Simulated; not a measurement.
C20H4ClCrF8N4 at 8 levels of theory: results, times and hardware

C20H4ClCrF8N4 has 38 atoms, and is taken here as neutral and with spin multiplicity 4, which need not be its ground state. A run at the RPA@PBE/def2-SVP level (517 basis functions) finished in 13 s, on one NVIDIA H100 GPU and 2 threads of an AMD EPYC 7R13 (Zen 3), building on an earlier run. Every run below took under a minute.

Neighbour distances include: Cr–Cl 2.19 Å, Cr–N 2.04 Å, C–F 1.33 Å, C–N 1.38 Å. Single points, computed with an electronic-structure code. Settings: unrestricted. Each one ran with one NVIDIA H100 GPU and 2 threads of an AMD EPYC 7R13 (Zen 3).

Method     Basis                     Energy (hartree)  Correlation energy (hartree)  Dipole (D)  Wall time  Notes
PBE-D4     def2-SVP (517 functions)  −3283.27366       –                             –           12 s       density fitting; started from an earlier run
r²SCAN-D4  def2-SVP (517 functions)  −3284.60223       –                             2.62        12 s       no search from other starts; density fitting; started from an earlier run; also forces
HF         6-31G (336 functions)     −3275.11532       –                             –           8.5 s      no search from other starts; started from an earlier run
B3LYP-D4   6-31G (336 functions)     −3286.61027       –                             –           9.0 s      no search from other starts; started from an earlier run
PBE0       def2-SVP (517 functions)  −3283.23587       –                             –           7.5 s      no search from other starts; density fitting
ωB97M-V    def2-SVP (517 functions)  −3284.87713       –                             –           20 s       no search from other starts; density fitting; started from an earlier run
MP2        def2-SVP (517 functions)  −3279.10309       −4.92555                      –           16 s       42 frozen orbitals; no search from other starts; started from an earlier run
RPA@PBE    def2-SVP (517 functions)  −3281.32678       −7.57059                      –           13 s       42 frozen orbitals; no search from other starts; started from an earlier run

No ratio to PBE-D4/def2-SVP is drawn for the higher levels, since the runs differ in settings. ⟨S²⟩ of the unrestricted determinant reaches 5.85, against 3.75 for a pure spin state.

The RPA@PBE/def2-SVP run was launched with:
    dft run in.yaml --threads 2 --pin off --events-out ev --progress --plain --max-ram 20480MiB --backend cuda --devices 0, --max-vram 18GiB

Times are wall-clock times, each measured once on a shared host, where other jobs can slow it. Other jobs may have used the GPU too. The times of the program are those of a development build of December 2026. Unless noted, its times include a search for a lower state from other starts. The results hold for the settings shown, and need not be converged.
